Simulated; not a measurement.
# SiNH2Cl: results and run times by method

SiNH2Cl has 5 atoms, and is taken here as neutral and with spin multiplicity 1. A run at the CCSD(T)/def2-SVP level (60 basis functions) finished in 0.64 s, on 1 thread of an Intel Xeon 6975P-C (Granite Rapids).

Neighbour distances: Si–Cl 2.05 Å, Si–N 1.60 Å, Si–H 1.48 Å, N–H 1.02 Å. Single points, run with an electronic-structure code. Settings: def2-SVP (60 functions). Hardware for each run: 1 thread of an Intel Xeon 6975P-C (Granite Rapids).

| Method | Energy (hartree) | Correlation energy (hartree) | Wall time | Notes |
| --- | --- | --- | --- | --- |
| PBE | −804.97280 | – | 0.46 s |  |
| SVWN5 | −802.28368 | – | 0.30 s |  |
| r²SCAN | −805.29066 | – | 1.1 s |  |
| HF | −803.76460 | – | 0.22 s |  |
| B3LYP | −805.40655 | – | 0.64 s |  |
| PBE0-D4 | −805.03884 | – | 0.64 s |  |
| ωB97M-V | −805.31250 | – | 2.4 s |  |
| B2PLYP | −805.04595 | – | 1.0 s | 11 frozen orbitals |
| MP2 | −804.16220 | −0.39760 | 0.26 s | 11 frozen orbitals |
| RPA@PBE | −804.37889 | −0.64522 | 0.84 s | 11 frozen orbitals |
| CCSD(T) | −804.20261 | −0.43801 | 0.64 s | 11 frozen orbitals |

On like hardware and at like settings, ωB97M-V took about 2.2 times as long as r²SCAN, and B2PLYP about as long. No ratio to r²SCAN is drawn for the other higher levels, because of different settings or a very short run. MP2 gives 91 % of the correlation energy of CCSD(T).

The CCSD(T) run was launched with `dft run run.yaml --threads 1 --pin off --max-ram 3480MiB --events-out events.jsonl --progress --plain --runs-dir runs`.

Each time is the wall time of a single run on a host shared with other jobs, which makes it rough. The program was a development build of December 2026, and later builds may differ in speed. Unless noted, its times include a search for a lower state from other starts. Results belong to these settings; their convergence is not shown here.
